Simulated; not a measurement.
# How long does CCSD(T) take for MgSi3?

MgSi3 has 4 atoms, and is taken here as neutral and with spin multiplicity 1. A run at the CCSD(T)/def2-TZVPP level (158 basis functions) took 16 s, on 4 threads of an Arm Neoverse V1, building on an earlier run.

Neighbour distances: Si–Si 2.24 to 2.65 Å, Mg–Si 2.57 Å. Single points, run with an electronic-structure code. Settings: no search from other starts. Each one ran with 4 threads of an Arm Neoverse V1.

| Method | Basis | Energy (hartree) | Correlation energy (hartree) | HOMO–LUMO gap (eV) | Wall time | Notes |
| --- | --- | --- | --- | --- | --- | --- |
| PBE-D4 | def2-TZVP (143 functions) | −1067.97604 | – | 1.62 | 1.2 s | started from an earlier run |
| B97M-V | def2-TZVP (143 functions) | −1068.25606 | – | 1.74 | 5.5 s | started from an earlier run |
| r²SCAN-D4 | def2-TZVP (143 functions) | −1068.40960 | – | 1.74 | 3.2 s | started from an earlier run |
| HF | 6-31G (52 functions) | −1066.15905 | – | 5.87 | 0.25 s |  |
| CAM-B3LYP-D4 | def2-TZVP (143 functions) | −1068.50297 | – | 4.51 | 2.0 s | started from an earlier run |
| PBE0-D4 | def2-TZVP (143 functions) | −1068.05397 | – | 2.82 | 1.6 s | started from an earlier run |
| r²SCAN0-D4 | def2-TZVP (143 functions) | −1068.38288 | – | 2.89 | 3.7 s | started from an earlier run |
| PBE-QIDH | def2-TZVP (143 functions) | −1067.74152 | – | – | 3.2 s | 16 frozen orbitals; started from an earlier run |
| MP2 | def2-TZVP (143 functions) | −1066.85556 | −0.53834 | – | 1.2 s | 16 frozen orbitals; started from an earlier run |
| RPA@PBE | def2-TZVP (143 functions) | −1067.14215 | −0.86592 | – | 2.5 s | 16 frozen orbitals; started from an earlier run |
| CCSD(T) | def2-TZVPP (158 functions) | −1066.91203 | −0.59470 | – | 16 s | 16 frozen orbitals; started from an earlier run |

No ratio to PBE-D4/def2-TZVP is drawn for the higher levels, because of different settings or a start from an earlier run.

The CCSD(T)/def2-TZVPP run was launched with `dft run in.yaml --threads 4 --pin off --events-out ev --progress --plain --max-ram 3916MiB`.

Times are wall-clock times, each measured once on a host shared with other jobs, which makes it rough. The program was a development build of December 2026, and later builds may differ in speed. Results belong to these settings; their convergence is not shown here.
